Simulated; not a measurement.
# How long does CCSD(T) take for C9H21O3Ti?

C9H21O3Ti has 34 atoms, and is taken here as neutral and with spin multiplicity 2. A run at the CCSD(T)/def2-SVP level (287 basis functions) took 61 s, on one NVIDIA H100 GPU and 11 threads of an AMD EPYC 7R13 (Zen 3). Every run below took under five minutes.

Neighbour distances: Ti–O 1.78 to 1.79 Å, C–O 1.39 Å, C–C 1.52 Å, C–H 1.10 to 1.11 Å. Single points, computed with an electronic-structure code. Settings: unrestricted. Hardware for each run: one NVIDIA H100 GPU and 11 threads of an AMD EPYC 7R13 (Zen 3).

| Method | Basis | Energy (hartree) | Dipole (D) | Wall time | Notes |
| --- | --- | --- | --- | --- | --- |
| LDA | def2-TZVPP | −1424.14521 | 0.47 | 6.4 s | also forces |
| PBE-D4 | def2-TZVPP | −1430.21149 | 0.44 | 6.6 s | also forces |
| B97M-V | def2-TZVPP | −1430.87507 | 0.38 | 9.9 s | also forces |
| r²SCAN-D4 | def2-TZVPP | −1430.79375 | 0.43 | 7.6 s | also forces |
| B3LYP-D4 | def2-TZVPP | −1431.22643 | 0.40 | 9.6 s | also forces |
| PBE0-D4 | def2-TZVPP | −1430.27941 | 0.39 | 8.7 s | also forces |
| ωB97M-V | def2-TZVPP | −1430.80574 | 0.38 | 17 s | also forces |
| PBE-QIDH | def2-TZVPP | −1430.06279 | – | 14 s |  |
| MP2 | def2-TZVPP | −1429.11558 | – | 10 s |  |
| CCSD(T) | def2-SVP (287 functions) | −1428.00629 | – | 61 s |  |

No ratio to PBE-D4/def2-TZVPP is drawn for the higher levels, because of different settings or searches for a lower state.

Each time is the wall time of a single run on a host shared with other jobs, which makes it rough. Other jobs may have used the GPU too. The program was a development build of December 2026, and later builds may differ in speed. Unless noted, its times include a search for a lower state from other starts. The results hold for the settings shown, and need not be converged.
